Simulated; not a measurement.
# What HF and r²SCAN cost for C2H2Si

C2H2Si (SMILES [C]1=C[SiH-]1) has 5 atoms, and is taken here with a charge of −1 and with spin multiplicity 2. A run at the r²SCAN-D4/def2-SVPD level (80 basis functions) needed 3.0 s, on 1 thread of an Arm Neoverse V2.

Neighbour distances: Si–C 1.98 Å, C–C 1.29 Å, Si–H 1.55 Å, C–H 1.09 Å. Single points, run with an electronic-structure code. Settings: unrestricted. Hardware for each run: 1 thread of an Arm Neoverse V2.

| Method | Basis | Energy (hartree) | Wall time | Notes |
| --- | --- | --- | --- | --- |
| r²SCAN-D4 | def2-SVPD (80 functions) | −366.55933 | 3.0 s | no search from other starts |
| HF | STO-3G (21 functions) | −361.20845 | 0.12 s |  |

No ratio is drawn from the two times, since the runs differ in settings. ⟨S²⟩ of the unrestricted determinant reaches 0.93, against 0.75 for a pure spin state.

The r²SCAN-D4/def2-SVPD run was launched with `dft run input.yaml --threads 1 --pin off --max-ram 2610MiB --events-out events.jsonl --progress --plain --runs-dir runs`.

Times are wall-clock times, each measured once on a shared host, where other jobs can slow it. The program was a development build of December 2026, and later builds may differ in speed. Unless noted, its times include a search for a lower state from other starts. The results hold for the settings shown, and need not be converged.
